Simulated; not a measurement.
# The cost of calculations on CoIn2

The system is a crystal of composition CoIn2. A run at the r²SCAN level (12 atoms, 5×5×5 k mesh) took 18 s, on 4 threads of an AMD EPYC 9R45 (Zen 5). Every run below took under a minute.

Cell: 12 atoms, space group Fddd, edges of 10.086, 9.306 and 5.392 Å, angles of 82°, 66° and 32°, 18.46 Å³ per atom. Single points with forces and stress, computed with an electronic-structure code.
- PBE (plane waves to 420 eV with PAW; 4×4×4 mesh; spin-polarised; also populations): 42 s on 4 threads of an Intel Xeon Platinum 8488C (Sapphire Rapids); no gap, pressure 0.9 GPa, largest force 0.014 eV/Å
- r²SCAN (plane waves to 500 eV with PAW (an earlier set); 5×5×5 mesh; no spin polarisation; also fields on a grid): 18 s on 4 threads of an AMD EPYC 9R45 (Zen 5); no gap, pressure −2.8 GPa, largest force 0.219 eV/Å

No cost ratio is given, since the runs differ in hardware and settings.

The r²SCAN run was launched with `dft run input.yaml --threads 4 --pin off --max-ram 10240MiB --backend cpu --events-out ev --progress --plain --runs-dir out`.

Each time is the wall time of a single run on a host shared with other jobs, which makes it rough. The program was a development build of December 2026, and later builds may differ in speed. With spin, its times can include a search for a lower state. The results hold for the settings shown, and need not be converged.
